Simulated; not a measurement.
# The cost of calculations on Si3NH9O2

Si3NH9O2 (SMILES N[Si](O)([SiH3])O[SiH3]) has 15 atoms, and is taken here as neutral and with spin multiplicity 1. A run at the CCSD(T)/def2-TZVPP level (345 basis functions) finished in 8.5 s, on one NVIDIA H100 GPU and 2 threads of an AMD EPYC 7R13 (Zen 3). Every run below took under a minute.

Neighbour distances include: Si–Si 2.34 Å, Si–O 1.64 Å, Si–N 1.72 Å, Si–H 1.48 to 1.49 Å. Single points, computed with an electronic-structure code. Each one ran with one NVIDIA H100 GPU and 2 threads of an AMD EPYC 7R13 (Zen 3).

| Method | Basis | Energy (hartree) | Correlation energy (hartree) | HOMO–LUMO gap (eV) | Dipole (D) | Wall time | Notes |
| --- | --- | --- | --- | --- | --- | --- | --- |
| PBE-D4 | def2-TZVPP (345 functions) | −1078.70692 | – | 5.41 | 2.35 | 6.0 s | also forces |
| r²SCAN-D4 | def2-TZVPP (345 functions) | −1079.20948 | – | 6.12 | 2.37 | 3.6 s | also forces |
| PBE0-D4 | def2-TZVPP (345 functions) | −1078.80302 | – | 7.54 | – | 3.8 s |  |
| ωB97M-V | def2-TZVPP (345 functions) | −1079.24941 | – | 11.26 | 2.35 | 12 s | also forces |
| ωB97X-V | def2-TZVPP (345 functions) | −1079.18624 | – | 11.82 | – | 8.5 s |  |
| B2PLYP | def2-TZVPP (345 functions) | −1078.88750 | – | – | – | 9.0 s | 18 frozen orbitals |
| MP2 | def2-QZVPP (651 functions) | −1077.71259 | −1.14091 | – | – | 7.0 s | 18 frozen orbitals |
| CCSD(T) | def2-TZVPP (345 functions) | −1077.69078 | −1.15770 | – | – | 8.5 s | 18 frozen orbitals |

No ratio to PBE-D4/def2-TZVPP is drawn for the higher levels, because of different settings or a GPU on a shared host. A busy host probably lengthened several of these runs.

The CCSD(T)/def2-TZVPP run was launched with `dft run in.yaml --threads 2 --pin off --events-out ev --progress --plain --max-ram 32768MiB --backend cuda --devices 0, --max-vram 18GiB`.

Each time is the wall time of a single run on a shared host, where other jobs can slow it. Other jobs may have used the GPU too. The program was a development build of December 2026, and later builds may differ in speed. Unless noted, its times include a search for a lower state from other starts. Results belong to these settings; their convergence is not shown here.
